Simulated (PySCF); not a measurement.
# Timings for C20H15OP: KT3 and PBE0

C20H15OP (SMILES O=P(C#Cc1ccccc1)(c1ccccc1)c1ccccc1) has 37 atoms, and is taken here as neutral and with spin multiplicity 1. An NMR calculation at the PBE0/pcSseg-2 level (1009 basis functions) finished in 3.6 min in PySCF, on 4 threads of an Arm Neoverse V1.

Neighbour distances: P–O 1.50 Å, C–P 1.77 to 1.82 Å, C–C 1.22 to 1.43 Å, C–H 1.09 Å. NMR calculations, computed with PySCF 2.14.0 (with in-house routines). Settings: pcSseg-2 (1009 functions); density fitting. Each run used 4 threads of an Arm Neoverse V1.

| Method | Mean C shielding (ppm) | Mean H shielding (ppm) | HOMO–LUMO gap (eV) | Wall time |
| --- | --- | --- | --- | --- |
| KT3 | 56.2 | 23.86 | 3.67 | 1.8 min |
| PBE0 | 47.4 | 23.44 | 5.42 | 3.6 min |

No cost ratio is given, since the runs differ in settings.

Times are wall-clock times, each measured once on a host shared with other jobs, which makes it rough. The results hold for the settings shown, and need not be converged.
